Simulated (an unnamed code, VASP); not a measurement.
# What PBE and HSE06 cost for LiTlS2

The system is a crystal of composition LiTlS2. A run at the HSE06 level (4 atoms, 6×6×2 k mesh) took 35 s in the unnamed code, on 4 threads of an Arm Neoverse N1.

Cell: 4 atoms, space group P3m1, edges of 4.064, 4.064 and 6.691 Å, angles of 90°, 90° and 120°, 23.93 Å³ per atom. Single points with forces and stress, computed with the unnamed code. Settings: no spin polarisation.

| Method | Basis | k mesh | Gap (eV) | Pressure (GPa) | Largest force (eV/Å) | Wall time | Hardware | Notes |
| --- | --- | --- | --- | --- | --- | --- | --- | --- |
| PBE | PAW, 420 eV | 12×12×4 | 0.08 | 1.3 | 0.215 | 4.7 s | 2 threads, Intel Xeon Platinum 8488C (Sapphire Rapids) | also bands on a path |
| r²SCAN | PAW, 500 eV | 6×6×4 | 0.35 | 0.0 | 0.002 | 4.0 s | 2 threads, Intel Xeon Platinum 8488C (Sapphire Rapids) |  |
| HSE06 | PAW, 420 eV | 6×6×2 | 0.97 | −0.5 | 0.185 | 35 s | 4 threads, Arm Neoverse N1 |  |

No ratio to PBE is drawn for r²SCAN or HSE06, since the runs differ in hardware or settings.

The cell is the same as above. Single points with forces and stress, computed with VASP 6.6.1. Settings: no spin polarisation. Hardware for each run: 1 MPI rank on an AMD EPYC (Zen 5).

| Method | Basis | k mesh | Gap (eV) | Pressure (GPa) | Largest force (eV/Å) |
| --- | --- | --- | --- | --- | --- |
| PBE | PAW (Li_sv, S, Tl_d), 750 eV | 6×6×4 | 0.09 | 1.3 | 0.191 |
| r²SCAN | PAW (Li_sv, S, Tl_d), 830 eV | 6×6×4 | 0.35 | −0.1 | 0.040 |
| HSE06 | PAW (Li_sv, S, Tl_d), 650 eV | 6×6×2 | 0.97 | −0.6 | 0.190 |

Starting cell: 4 atoms, space group P3m1, edges of 4.044, 4.044 and 6.595 Å, angles of 90°, 90° and 120°, 23.35 Å³ per atom. Relaxation of cell and atoms, run with the unnamed code. Settings: plane waves to 500 eV with PAW; a 6×6×4 k mesh; no spin polarisation. r²SCAN+rVV10 took 79 s on 2 threads of an Intel Xeon Platinum 8259CL (Cascade Lake). Result: relaxed volume 23.45 Å³/atom, gap 0.36 eV.

The HSE06 (unnamed code) run was launched with `dft run input.yaml --threads 4 --pin off --max-ram 3686MiB --backend cpu --events-out ev --progress --plain --runs-dir out`.

Times are wall-clock times, each measured once on a host shared with other jobs, which makes it rough. The times of the unnamed code are those of a development build of December 2026. Gaps are read on the k mesh, which can miss the band edges. Results belong to these settings; their convergence is not shown here.
